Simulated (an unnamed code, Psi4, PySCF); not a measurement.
How long does CCSD(T) take for B2Cl4?

B2Cl4 (SMILES ClB(Cl)B(Cl)Cl) has 6 atoms, and is taken here as neutral and with spin multiplicity 1. A run at the CCSD(T)/def2-TZVPP level (230 basis functions) took 44 s in the unnamed code, on 4 threads of an Arm Neoverse V1. Every run below took under five minutes.

Neighbour distances: B–Cl 1.74 Å, B–B 1.68 Å. Single points, run with the unnamed code. Hardware for each run: 4 threads of an Arm Neoverse V1.

Method     Basis                       Energy (hartree)  Correlation energy (hartree)  HOMO–LUMO gap (eV)  Wall time  Notes
BLYP-D4    def2-TZVPP (230 functions)  −1890.71202       –                             4.32                2.4 s
revPBE-D4  def2-TZVPP (230 functions)  −1890.39924       –                             4.29                2.2 s
B97M-V     def2-TZVPP (230 functions)  −1890.27931       –                             4.96                10 s
r²SCAN-D4  def2-TZVPP (230 functions)  −1890.57967       –                             4.79                6.0 s      also forces
HSE06-D4   def2-TZVPP (230 functions)  −1890.02990       –                             5.70                4.5 s
PBE0-D4    def2-TZVPP (230 functions)  −1890.06417       –                             6.48                3.9 s
ωB97X-V    def2-TZVPP (230 functions)  −1890.44447       –                             11.08               10 s
PBE-QIDH   def2-TZVPP (230 functions)  −1889.71478       –                             –                   6.5 s      22 frozen orbitals
MP2        def2-QZVPP (394 functions)  −1888.67010       −1.02586                      –                   21 s       22 frozen orbitals
RPA@PBE    def2-TZVPP (230 functions)  −1889.05923       −1.53699                      –                   4.9 s      22 frozen orbitals
CCSD(T)    def2-TZVPP (230 functions)  −1888.64004       −1.04776                      –                   44 s       22 frozen orbitals

At the same numerical settings on the same kind of machine, PBE-QIDH/def2-TZVPP took about 2.8 times as long as BLYP-D4/def2-TZVPP, RPA@PBE/def2-TZVPP about 2.1 times and CCSD(T)/def2-TZVPP about 18 times. No ratio to BLYP-D4/def2-TZVPP is drawn for r²SCAN-D4/def2-TZVPP or MP2/def2-QZVPP, since the runs differ in settings.

Neighbour distances: B–Cl 1.74 Å, B–B 1.68 Å. Single points, computed with Psi4 1.11. Settings: cc-pVDZ (100 functions).

Method      Energy (hartree)  Correlation energy (hartree)  HOMO–LUMO gap (eV)  Hardware                                               Notes
PBE         −1889.84649       –                             4.30                1 thread, Intel Xeon Platinum 8259CL (Cascade Lake)    also forces
r²SCAN      −1890.53043       –                             4.88                1 thread, AMD EPYC 7R43 (Zen 3)
HF          −1887.55237       –                             13.58               1 thread, AMD EPYC 7R43 (Zen 3)
ωB97M-V     −1890.57996       –                             10.82               1 thread, Intel Xeon Platinum 8488C (Sapphire Rapids)
DSD-PBEP86  −1889.19795       –                             –                   1 thread, Intel Xeon 6975P-C (Granite Rapids)          22 frozen orbitals; density fitting for correlation
MP2         −1888.24451       −0.69214                      –                   1 thread, AMD EPYC 7R43 (Zen 3)                        22 frozen orbitals
MP3         −1888.29294       −0.74057                      –                   1 thread, Intel Xeon 6975P-C (Granite Rapids)          22 frozen orbitals
CCSD        −1888.29561       −0.74323                      –                   1 thread, AMD EPYC 7R43 (Zen 3)                        22 frozen orbitals

MP2 gives 93 % of the correlation energy of CCSD.

Another geometry was used too. Neighbour distances: B–Cl 1.75 Å, B–B 1.68 Å. Single points, run with PySCF 2.14.0. Settings: density fitting. Each one ran with 4 threads of an Intel Xeon at 2.5 GHz (Skylake/Cascade Lake).

Method     Basis                       Energy (hartree)  Correlation energy (hartree)  HOMO–LUMO gap (eV)  Notes
PBE-D4     def2-TZVPP (230 functions)  −1889.90965       –                             4.23
r²SCAN-D4  def2-TZVPP (230 functions)  −1890.58002       –                             4.79
PBE0-D4    def2-TZVPP (230 functions)  −1890.06404       –                             6.48
B2PLYP     def2-TZVPP (230 functions)  −1890.16178       –                             –                   22 frozen orbitals
MP2        cc-pVTZ (196 functions)     −1888.55464       −0.93221                      –                   22 frozen orbitals

Neighbour distances at the start: B–Cl 1.76 Å, B–B 1.70 Å. Geometry optimisations, computed with the unnamed code. Settings: def2-SVP (100 functions).

Method     Energy (hartree)  Wall time  Hardware
r²SCAN-D4  −1889.90570       66 s       1 thread, Arm Neoverse V1
PBE0-D4    −1889.38530       44 s       1 thread, Arm Neoverse V2

No cost ratio is given, since the runs differ in hardware.

The CCSD(T)/def2-TZVPP run was launched with:
    dft run in.yaml --threads 4 --pin off --events-out ev --progress --plain --max-ram 10444MiB

Each time is the wall time of a single run on a shared host, where other jobs can slow it. The unnamed code was a development build of December 2026, and later builds may differ in speed. Unless noted, its times include a search for a lower state from other starts. Results belong to these settings; their convergence is not shown here.
